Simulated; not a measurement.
The cost of calculations on C2H7B4F

C2H7B4F has 14 atoms, and is taken here as neutral and with spin multiplicity 1. A run at the CCSD(T)/def2-SVP level (133 basis functions) finished in 16 s, on 4 threads of an Arm Neoverse V1, building on an earlier run. Every run below took under a minute.

Neighbour distances include: C–F 1.34 Å, C–C 1.41 Å, B–C 1.53 to 1.80 Å, B–B 1.72 to 1.80 Å. Single points, computed with an electronic-structure code. Settings: no search from other starts; started from an earlier run. Each one ran with 4 threads of an Arm Neoverse V1.

Method        Basis                      Energy (hartree)  Correlation energy (hartree)  HOMO–LUMO gap (eV)  Dipole (D)  Wall time  Notes
PBE-D4        def2-TZVP (259 functions)  −279.41461        –                             5.52                1.20        3.3 s      also forces
r²SCAN-D4     def2-TZVP (259 functions)  −279.61938        –                             5.94                –           5.0 s
CAM-B3LYP-D4  def2-TZVP (259 functions)  −279.62496        –                             9.88                –           4.0 s
HSE06-D4      def2-TZVP (259 functions)  −279.43375        –                             6.75                –           3.8 s
PBE0-D4       def2-TZVP (259 functions)  −279.45125        –                             7.53                –           3.9 s
MP2           def2-TZVP (259 functions)  −279.05607        −1.01564                      –                   –           3.9 s      7 frozen orbitals
CCSD(T)       def2-SVP (133 functions)   −278.65339        −0.92355                      –                   –           16 s       7 frozen orbitals

No ratio to PBE-D4/def2-TZVP is drawn for the higher levels, since the runs differ in settings.

The CCSD(T)/def2-SVP run was launched with:
    dft run in.yaml --threads 4 --pin off --events-out ev --progress --plain --max-ram 4787MiB

Each time is the wall time of a single run on a host shared with other jobs, which makes it rough. The program was a development build of December 2026, and later builds may differ in speed. Results belong to these settings; their convergence is not shown here.
